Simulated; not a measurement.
Timings for CH9N3OTi: LDA, CCSD(T) and more

CH9N3OTi (SMILES C[O][Ti]([NH2])([NH2])[NH2]) has 15 atoms, and is taken here as neutral and with spin multiplicity 1. A run at the CCSD(T)/def2-TZVPP level (345 basis functions) took 30 s, on one NVIDIA H100 GPU and 2 threads of an AMD EPYC 7R13 (Zen 3).

Neighbour distances include: Ti–O 1.78 Å, Ti–N 1.89 Å, C–O 1.39 Å, N–H 1.01 Å. Single points, run with an electronic-structure code. Hardware for each run: one NVIDIA H100 GPU and 2 threads of an AMD EPYC 7R13 (Zen 3).

Method     Basis                       Energy (hartree)  Correlation energy (hartree)  HOMO–LUMO gap (eV)  Dipole (D)  Wall time  Notes
LDA        def2-TZVPP (345 functions)  −1128.44229       –                             3.78                –           4.3 s
BLYP-D4    def2-TZVPP (345 functions)  −1132.72434       –                             3.77                –           4.7 s
B97M-V     def2-TZVPP (345 functions)  −1132.48145       –                             4.24                –           6.0 s
r²SCAN-D4  def2-TZVPP (345 functions)  −1132.57347       –                             4.19                0.59        4.0 s      also forces
BHLYP-D4   def2-TZVPP (345 functions)  −1132.54324       –                             8.63                –           7.0 s
HSE06-D4   def2-TZVPP (345 functions)  −1132.19896       –                             5.39                –           7.0 s
PBE0-D4    def2-TZVPP (345 functions)  −1132.22237       –                             6.18                –           4.1 s
B2PLYP     def2-TZVPP (345 functions)  −1132.36506       –                             –                   –           7.5 s      10 frozen orbitals
MP2        def2-QZVPP (648 functions)  −1131.62197       −1.61937                      –                   –           9.5 s      10 frozen orbitals
RPA@PBE    def2-TZVPP (345 functions)  −1132.23421       −2.38343                      –                   –           4.4 s      10 frozen orbitals
CCSD(T)    def2-TZVPP (345 functions)  −1131.58330       −1.60973                      –                   –           30 s       10 frozen orbitals

No ratio to LDA/def2-TZVPP is drawn for the higher levels, because of different settings or a GPU on a shared host. A busy host probably lengthened the runs of LDA/def2-TZVPP and BLYP-D4/def2-TZVPP.

The CCSD(T)/def2-TZVPP run was launched with:
    dft run in.yaml --threads 2 --pin off --events-out ev --progress --plain --max-ram 22528MiB --backend cuda --devices 0, --max-vram 18GiB

Times are wall-clock times, each measured once on a shared host, where other jobs can slow it. Other jobs may have used the GPU too. The times of the program are those of a development build of December 2026. Unless noted, its times include a search for a lower state from other starts. The results hold for the settings shown, and need not be converged.
